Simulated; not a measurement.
# K2Te at 9 levels of theory: results, times and hardware

K2Te has 3 atoms, and is taken here as neutral and with spin multiplicity 5, which need not be its ground state. A run at the CCSD(T)/def2-TZVPP level (116 basis functions) finished in 11 s, on 4 threads of an Arm Neoverse V1, building on an earlier run.

No bond of normal length joins K, K and Te, which come within 4.29 Å. Single points, computed with an electronic-structure code. Settings: unrestricted; no search from other starts; core potential; started from an earlier run. Each run used 4 threads of an Arm Neoverse V1.

| Method | Basis | Energy (hartree) | Correlation energy (hartree) | Wall time | Notes |
| --- | --- | --- | --- | --- | --- |
| LDA | def2-TZVP (116 functions) | −1463.92874 | – | 1.2 s |  |
| PBE-D4 | def2-TZVP (116 functions) | −1467.36535 | – | 2.4 s |  |
| r²SCAN-D4 | def2-TZVP (116 functions) | −1467.83369 | – | 13 s |  |
| LC-ωPBE | def2-TZVP (116 functions) | −1467.54179 | – | 6.5 s |  |
| r²SCANh-D4 | def2-TZVP (116 functions) | −1467.82604 | – | 7.5 s |  |
| ωB97M-V | def2-TZVP (116 functions) | −1467.71943 | – | 19 s |  |
| MP2 | def2-TZVP (116 functions) | −1466.04252 | −0.73282 | 1.5 s | 14 frozen orbitals |
| RPA@PBE | def2-TZVP (116 functions) | −1466.33344 | −1.04297 | 3.4 s | 14 frozen orbitals |
| CCSD(T) | def2-TZVPP (116 functions) | −1466.06057 | −0.75087 | 11 s | 14 frozen orbitals |

No ratio to PBE-D4/def2-TZVP is drawn for the higher levels, because of different settings or a start from an earlier run.

The CCSD(T)/def2-TZVPP run was launched with `dft run in.yaml --threads 4 --pin off --events-out ev --progress --plain --max-ram 3916MiB`.

Each time is the wall time of a single run on a shared host, where other jobs can slow it. The program was a development build of December 2026, and later builds may differ in speed. The results hold for the settings shown, and need not be converged.
